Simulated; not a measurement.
B2H2O2Cl4: results and run times by method

B2H2O2Cl4 (SMILES Cl[B-]1(Cl)[OH+][B-](Cl)(Cl)[OH+]1) has 10 atoms, and is taken here as neutral and with spin multiplicity 1. A run at the CCSD(T)/def2-SVP level (138 basis functions) needed 12 s, on 4 threads of an Intel Xeon Platinum 8488C (Sapphire Rapids). Every run below took under a minute.

Neighbour distances: B–Cl 1.78 to 1.80 Å, B–O 1.54 Å, O–H 0.97 Å. Single points, computed with an electronic-structure code. Hardware for each run: 4 threads of an Intel Xeon Platinum 8488C (Sapphire Rapids).

Method      Basis                       Energy (hartree)  Correlation energy (hartree)  HOMO–LUMO gap (eV)  Dipole (D)  Wall time  Notes
BLYP-D4     def2-TZVPP (320 functions)  −2042.52671       –                             6.16                –           2.7 s
revPBE-D4   def2-TZVPP (320 functions)  −2042.19591       –                             6.39                –           2.7 s
B97M-V      def2-TZVPP (320 functions)  −2042.07673       –                             7.05                –           8.5 s
r²SCAN-D4   def2-TZVPP (320 functions)  −2042.35479       –                             7.24                1.71        6.0 s      also forces
HSE06-D4    def2-TZVPP (320 functions)  −2041.71316       –                             7.88                –           6.5 s
PBE0-D4     def2-TZVPP (320 functions)  −2041.75442       –                             8.65                –           5.5 s
r²SCAN0-D4  def2-TZVPP (320 functions)  −2042.31981       –                             9.24                –           7.5 s
PBE-QIDH    def2-TZVPP (320 functions)  −2041.39030       –                             –                   –           8.5 s      24 frozen orbitals
MP2         def2-TZVPP (320 functions)  −2040.11301       −1.44980                      –                   –           6.5 s      24 frozen orbitals
RPA@PBE     def2-TZVPP (320 functions)  −2040.85724       −2.28380                      –                   –           7.5 s      24 frozen orbitals
CCSD(T)     def2-SVP (138 functions)    −2038.97699       −1.17143                      –                   –           12 s       24 frozen orbitals

At the same numerical settings on the same kind of machine, PBE-QIDH/def2-TZVPP took about 3.2 times as long as BLYP-D4/def2-TZVPP, MP2/def2-TZVPP about 2.4 times and RPA@PBE/def2-TZVPP about 2.8 times. No ratio to BLYP-D4/def2-TZVPP is drawn for r²SCAN-D4/def2-TZVPP or CCSD(T)/def2-SVP, since the runs differ in settings.

The CCSD(T)/def2-SVP run was launched with:
    dft run in.yaml --threads 4 --pin off --events-out ev --progress --plain --max-ram 11315MiB

Times are wall-clock times, each measured once on a host shared with other jobs, which makes it rough. The program was a development build of December 2026, and later builds may differ in speed. Unless noted, its times include a search for a lower state from other starts. Results belong to these settings; their convergence is not shown here.
